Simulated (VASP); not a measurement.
# How long does revTPSS take for Pm?

The system is a crystal of composition Pm. A relaxation of cell and atoms at the revTPSS level (1 atom, 9×9×9 k mesh) took 15 min in VASP, with 1 MPI rank on an Intel Xeon Platinum 8488C (Sapphire Rapids).

Starting cell: 1 atom, space group Fm-3m, edges of 3.655 Å, angles of 60°, 34.51 Å³ per atom. Relaxations of cell and atoms, run with VASP 6.6.1. Further output: populations. Settings: plane waves to 600 eV with PAW (Pm); spin-polarised. Each one ran with 1 MPI rank on an Intel Xeon Platinum 8488C (Sapphire Rapids).

| Method | k mesh | Relaxed volume (Å³/atom) | Gap (eV) | Net moment (μB) | Wall time |
| --- | --- | --- | --- | --- | --- |
| PBE | 7×7×7 | 36.27 | none | 5.52 | 4.1 min |
| revTPSS | 9×9×9 | 33.03 | none | 5.36 | 15 min |

No ratio is drawn from the two times, since the runs differ in settings.

The revTPSS run was launched with `mpirun -np 1 vasp_std > vasp.out`.

Times are wall-clock times, each measured once on a host shared with other jobs, which makes it rough. Some runs may not have reached the lowest state. The results hold for the settings shown, and need not be converged.
